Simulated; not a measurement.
# Timings for Ge2SiH3Cl: HF and r²SCAN

Ge2SiH3Cl has 7 atoms, and is taken here as neutral and with spin multiplicity 1. A run at the r²SCAN-D4/def2-SVP level (115 basis functions) needed 1.9 s, on 2 threads of an Intel Xeon 6975P-C (Granite Rapids). Every run below took under ten seconds.

Neighbour distances include: Ge–Ge 2.57 Å, Ge–Cl 2.14 Å, Ge–Si 2.41 Å, Ge–H 1.61 Å. No bond of normal length joins Ge2SiH2Cl and H, which come within 2.04 Å. Single points, run with an electronic-structure code. Each one ran with 2 threads of an Intel Xeon 6975P-C (Granite Rapids).
- r²SCAN-D4 (def2-SVP, 115 functions; no search from other starts): 1.9 s; energy −4904.61618 hartree, HOMO–LUMO gap 1.21 eV
- HF (STO-3G, 57 functions): 0.65 s; energy −4845.30872 hartree

No ratio is drawn from the two times, since the runs differ in settings.

The r²SCAN-D4/def2-SVP run was launched with `dft run input.yaml --threads 2 --pin off --max-ram 4350MiB --events-out events.jsonl --progress --plain --runs-dir runs`.

Each time is the wall time of a single run on a shared host, where other jobs can slow it. The program was a development build of December 2026, and later builds may differ in speed. Unless noted, its times include a search for a lower state from other starts. The results hold for the settings shown, and need not be converged.
